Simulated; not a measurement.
# The cost of calculations on C2H4BFZn

C2H4BFZn has 9 atoms, and is taken here as neutral and with spin multiplicity 1. A run at the r²SCAN-D4/def2-SVP level (107 basis functions) took 2.7 s, on 2 threads of an Intel Xeon at 2.7 GHz. Every run below took under ten seconds.

Neighbour distances include: Zn–C 2.32 Å, B–F 1.33 Å, C–C 1.36 Å, B–C 1.52 Å. Single points, computed with an electronic-structure code. Each run used 2 threads of an Intel Xeon at 2.7 GHz.
- r²SCAN-D4 (def2-SVP, 107 functions; no search from other starts): 2.7 s; energy −1982.17439 hartree
- HF (STO-3G, 42 functions): 2.9 s; energy −1956.72640 hartree

No ratio is drawn from the two times, since the runs differ in settings.

The r²SCAN-D4/def2-SVP run was launched with `dft run input.yaml --threads 2 --pin off --max-ram 4350MiB --events-out events.jsonl --progress --plain --runs-dir runs`.

Times are wall-clock times, each measured once on a host shared with other jobs, which makes it rough. The times of the program are those of a development build of December 2026. Unless noted, its times include a search for a lower state from other starts. The results hold for the settings shown, and need not be converged.
